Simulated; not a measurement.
Timings for Si3H3: HF and r²SCAN

Si3H3 (SMILES [SiH][SiH]=[SiH-]) has 6 atoms, and is taken here with a charge of −1 and with spin multiplicity 1. A run at the r²SCAN-D4/def2-SVPD level (96 basis functions) finished in 4.8 s, on 1 thread of an AMD EPYC (Zen 3). Every run below took under ten seconds.

Neighbour distances: Si–Si 2.19 Å, Si–H 1.52 to 1.53 Å. Single points, computed with an electronic-structure code. Each one ran with 1 thread of an AMD EPYC (Zen 3).

Method     Basis                     Energy (hartree)  HOMO–LUMO gap (eV)  Wall time  Notes
r²SCAN-D4  def2-SVPD (96 functions)  −869.87390        1.51                4.8 s      no search from other starts
HF         STO-3G (30 functions)     −858.20537        –                   0.37 s

No ratio is drawn from the two times, since the runs differ in settings.

The r²SCAN-D4/def2-SVPD run was launched with:
    dft run input.yaml --threads 1 --pin off --max-ram 2610MiB --events-out events.jsonl --progress --plain --runs-dir runs

Times are wall-clock times, each measured once on a host shared with other jobs, which makes it rough. The times of the program are those of a development build of December 2026. Unless noted, its times include a search for a lower state from other starts. Results belong to these settings; their convergence is not shown here.
